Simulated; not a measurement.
# How long does CCSD(T) take for C3H2ClFN2?

C3H2ClFN2 (SMILES Fc1n[nH]cc1Cl) has 9 atoms, and is taken here as neutral and with spin multiplicity 1. A run at the CCSD(T)/def2-SVP level (112 basis functions) took 14 s, on 2 threads of an Arm Neoverse V2. Every run below took under a minute.

Neighbour distances include: C–Cl 1.71 Å, C–F 1.32 Å, N–N 1.34 Å, C–N 1.32 to 1.36 Å. Single points, computed with an electronic-structure code. Each run used 2 threads of an Arm Neoverse V2.

| Method | Basis | Energy (hartree) | Correlation energy (hartree) | Wall time | Notes |
| --- | --- | --- | --- | --- | --- |
| MP2 | def2-TZVPP (256 functions) | −783.99803 | −1.30288 | 6.6 s | 11 frozen orbitals |
| CCSD(T) | def2-SVP (112 functions) | −783.24852 | −1.09325 | 14 s | 11 frozen orbitals |

No cost ratio is given, since the runs differ in settings.

Another geometry was used too. Neighbour distances include: C–Cl 1.71 Å, C–F 1.32 Å, N–N 1.33 Å, C–N 1.31 to 1.35 Å. Single point, computed with an electronic-structure code. Settings: def2-SVP (112 functions); no search from other starts. r²SCAN-D4 took 1.9 s on 2 threads of an Arm Neoverse V2. Result: energy −784.45310 hartree, HOMO–LUMO gap 5.50 eV.

The CCSD(T)/def2-SVP run was launched with `dft run input.yaml --threads 2 --pin off --max-ram 5220MiB --events-out events.jsonl --progress --plain --runs-dir runs`.

Each time is the wall time of a single run on a host shared with other jobs, which makes it rough. The times of the program are those of a development build of December 2026. Unless noted, its times include a search for a lower state from other starts. Results belong to these settings; their convergence is not shown here.
